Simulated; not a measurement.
# Timings for CHBClLi: PBE0 and CCSD(T)

CHBClLi (SMILES Cl[B]1[Li-][CH+]1) has 5 atoms, and is taken here as neutral and with spin multiplicity 1. A run at the CCSD(T)/def2-TZVPP level (137 basis functions) took 35 s, on 1 thread of an Intel Xeon at 2.5 GHz (Skylake/Cascade Lake). Every run below took under a minute.

Neighbour distances include: B–Cl 1.74 Å, B–C 1.34 Å, Li–C 1.96 Å, Li–B 2.35 Å. Single points, run with an electronic-structure code. Each run used 1 thread of an Intel Xeon at 2.5 GHz (Skylake/Cascade Lake).

| Method | Basis | Energy (hartree) | Correlation energy (hartree) | HOMO–LUMO gap (eV) | Dipole (D) | Wall time | Notes |
| --- | --- | --- | --- | --- | --- | --- | --- |
| PBE0 | def2-TZVPD (146 functions) | −531.04462 | – | 4.16 | 6.10 | 9.9 s | also forces |
| CCSD(T) | def2-TZVPP (137 functions) | −530.64035 | −0.54421 | – | – | 35 s | 7 frozen orbitals |

No ratio is drawn from the two times, since the runs differ in settings.

The CCSD(T)/def2-TZVPP run was launched with `dft run input.yaml --threads 1 --pin off --max-ram 2610MiB --events-out events.jsonl --progress --plain --runs-dir runs`.

Times are wall-clock times, each measured once on a host shared with other jobs, which makes it rough. The program was a development build of December 2026, and later builds may differ in speed. Unless noted, its times include a search for a lower state from other starts. Results belong to these settings; their convergence is not shown here.
